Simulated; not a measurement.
# The cost of calculations on K4Mg3ZnF12

The system is a periodic cell of composition K4Mg3ZnF12. A run at the HSE06 level (40 atoms, 1×1×1 shifted k mesh) needed 71 s, on 7 threads of an Arm Neoverse V2. Every run below took under five minutes.

Cell: 40 atoms, edges of 8.014 Å, angles of 90°, 12.87 Å³ per atom. Single point with forces, populations and analysis of states, computed with an electronic-structure code. Settings: plane waves to 420 eV with PAW; a 1×1×1 shifted k mesh; no spin polarisation; symmetry off. HSE06 took 71 s on 7 threads of an Arm Neoverse V2. Result: gap 9.39 eV, largest force 0.087 eV/Å.

Starting cell: 40 atoms, edges of 8.013 Å, angles of 90°, 12.86 Å³ per atom. Relaxation of the atoms and part of the cell, run with an electronic-structure code. Further output: populations. Settings: plane waves to 420 eV with PAW; a 1×1×1 shifted k mesh; no spin polarisation; symmetry off. PBEsol took 13 s on 7 threads of an Arm Neoverse V2. Result: relaxed volume 12.87 Å³/atom, gap 6.72 eV.

The HSE06 run was launched with `dft run in.yaml --threads 7 --pin off --max-ram 13300MiB --runs-dir r --events-out ev --progress --plain`.

Each time is the wall time of a single run on a shared host, where other jobs can slow it. The program was a development build of December 2026, and later builds may differ in speed. Gaps are read on the k mesh, which can miss the band edges. The 1×1×1 mesh is coarse, and a denser one would cost more. The results hold for the settings shown, and need not be converged.
